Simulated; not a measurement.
# Timings for C4H12Hf: LDA, CCSD(T) and more

C4H12Hf (SMILES [CH3][Hf]([CH3])([CH3])[CH3]) has 17 atoms, and is taken here as neutral and with spin multiplicity 1. A run at the CCSD(T)/def2-TZVPP level (348 basis functions) needed 11 s, on one NVIDIA H100 GPU and 2 threads of an AMD EPYC 7R13 (Zen 3).

Neighbour distances: Hf–C 2.22 Å, C–H 1.10 Å. Single points, computed with an electronic-structure code. Settings: core potential. Each run used one NVIDIA H100 GPU and 2 threads of an AMD EPYC 7R13 (Zen 3).

| Method | Basis | Energy (hartree) | Correlation energy (hartree) | HOMO–LUMO gap (eV) | Wall time | Notes |
| --- | --- | --- | --- | --- | --- | --- |
| LDA | def2-TZVPP (348 functions) | −206.04713 | – | 4.62 | 3.9 s |  |
| BLYP-D4 | def2-TZVPP (348 functions) | −207.62037 | – | 4.76 | 2.5 s |  |
| B97M-V | def2-TZVPP (348 functions) | −207.74081 | – | 5.47 | 6.5 s |  |
| r²SCAN-D4 | def2-TZVPP (348 functions) | −207.64720 | – | 5.37 | 4.9 s | also forces |
| HSE06-D4 | def2-TZVPP (348 functions) | −207.50164 | – | 6.31 | 3.8 s |  |
| LC-ωPBE | def2-TZVPP (348 functions) | −207.64600 | – | 12.04 | 2.8 s |  |
| PBE0-D4 | def2-TZVPP (348 functions) | −207.51427 | – | 7.09 | 4.1 s |  |
| B2PLYP | def2-TZVPP (348 functions) | −207.45534 | – | – | 3.8 s | 4 frozen orbitals |
| MP2 | def2-QZVPP (669 functions) | −207.14901 | −1.14968 | – | 5.5 s | 4 frozen orbitals |
| RPA@PBE | def2-TZVPP (348 functions) | −207.68884 | −1.76052 | – | 4.4 s | 4 frozen orbitals |
| CCSD(T) | def2-TZVPP (348 functions) | −207.14867 | −1.15848 | – | 11 s | 4 frozen orbitals |

No ratio to LDA/def2-TZVPP is drawn for the higher levels, because of different settings or a GPU on a shared host. A busy host probably lengthened the run of LDA/def2-TZVPP.

The CCSD(T)/def2-TZVPP run was launched with `dft run in.yaml --threads 2 --pin off --events-out ev --progress --plain --max-ram 22528MiB --backend cuda --devices 0, --max-vram 18GiB`.

Times are wall-clock times, each measured once on a shared host, where other jobs can slow it. Other jobs may have used the GPU too. The times of the program are those of a development build of December 2026. Unless noted, its times include a search for a lower state from other starts. Results belong to these settings; their convergence is not shown here.
